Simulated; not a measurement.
# What HF and r²SCAN cost for CH2SiSn

CH2SiSn (SMILES [CH2]=[Sn]=[Si]) has 5 atoms, and is taken here as neutral and with spin multiplicity 1. A run at the r²SCAN-D4/def2-SVP level (68 basis functions) took 3.3 s, on 1 thread of an Arm Neoverse N1.

Neighbour distances: Sn–Si 2.45 Å, Sn–C 2.06 Å, C–H 1.09 Å. Single points, run with an electronic-structure code. Each one ran with 1 thread of an Arm Neoverse N1.
- r²SCAN-D4 (def2-SVP, 68 functions; no search from other starts; core potential): 3.3 s; energy −542.85265 hartree
- HF (STO-3G, 43 functions): 2.0 s; energy −6287.20455 hartree

No cost ratio is given, since the runs differ in settings.

The r²SCAN-D4/def2-SVP run was launched with `dft run input.yaml --threads 1 --pin off --max-ram 2610MiB --events-out events.jsonl --progress --plain --runs-dir runs`.

Each time is the wall time of a single run on a host shared with other jobs, which makes it rough. The times of the program are those of a development build of December 2026. Unless noted, its times include a search for a lower state from other starts. The results hold for the settings shown, and need not be converged.
